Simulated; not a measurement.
# C2H6O3Si at 2 levels of theory: results, times and hardware

C2H6O3Si (SMILES C=C[Si](O)(O)O) has 12 atoms, and is taken here as neutral and with spin multiplicity 3, which need not be its ground state. A run at the B2PLYP/6-31G* level (100 basis functions) needed 8.0 s, on 4 threads of an Arm Neoverse V1. Every run below took under a minute.

Neighbour distances include: Si–O 1.63 to 1.64 Å, Si–C 1.85 Å, C–C 1.33 Å, O–H 0.96 Å. Single points with forces, run with an electronic-structure code. Hardware for each run: 4 threads of an Arm Neoverse V1.
- wPBEh (def2-TZVPD, 291 functions; restricted open-shell): 20 s; energy −594.70562 hartree, dipole 1.14 D
- B2PLYP (6-31G*, 100 functions; 10 frozen orbitals; unrestricted): 8.0 s; energy −594.49603 hartree

No cost ratio is given, since the runs differ in settings.

The B2PLYP/6-31G* run was launched with `dft run in.yaml --threads 4 --pin off --events-out ev --progress --plain --max-ram 10444MiB`.

Times are wall-clock times, each measured once on a shared host, where other jobs can slow it. The times of the program are those of a development build of December 2026. Unless noted, its times include a search for a lower state from other starts. The results hold for the settings shown, and need not be converged.
